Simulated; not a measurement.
# How long does CCSD(T) take for C5H6F3N?

C5H6F3N (SMILES C=C(C)C(=N)C(F)(F)F) has 15 atoms, and is taken here as neutral and with spin multiplicity 1. A run at the CCSD(T)/def2-SVP level (156 basis functions) finished in 65 s, on 4 threads of an Arm Neoverse V2.

Neighbour distances include: C–F 1.34 Å, C–N 1.28 Å, C–C 1.35 to 1.53 Å, N–H 1.03 Å. Single points, computed with an electronic-structure code. Each one ran with 4 threads of an Arm Neoverse V2.
- MP2 (def2-TZVPP, 363 functions; 9 frozen orbitals): 13 s; energy −547.55177 hartree, correlation energy −1.75144 hartree
- CCSD(T) (def2-SVP, 156 functions; 9 frozen orbitals): 65 s; energy −546.62473 hartree, correlation energy −1.47535 hartree

No cost ratio is given, since the runs differ in settings.

Another geometry was used too. Neighbour distances include: C–F 1.34 Å, C–N 1.26 Å, C–C 1.33 to 1.54 Å, N–H 1.02 Å. Single point, run with an electronic-structure code. Settings: def2-SVP (156 functions); no search from other starts. r²SCAN-D4 took 2.0 s on 4 threads of an Arm Neoverse V2. Result: energy −547.71842 hartree.

The CCSD(T)/def2-SVP run was launched with `dft run input.yaml --threads 4 --pin off --max-ram 7830MiB --events-out events.jsonl --progress --plain --runs-dir runs`.

Each time is the wall time of a single run on a host shared with other jobs, which makes it rough. The program was a development build of December 2026, and later builds may differ in speed. Unless noted, its times include a search for a lower state from other starts. Results belong to these settings; their convergence is not shown here.
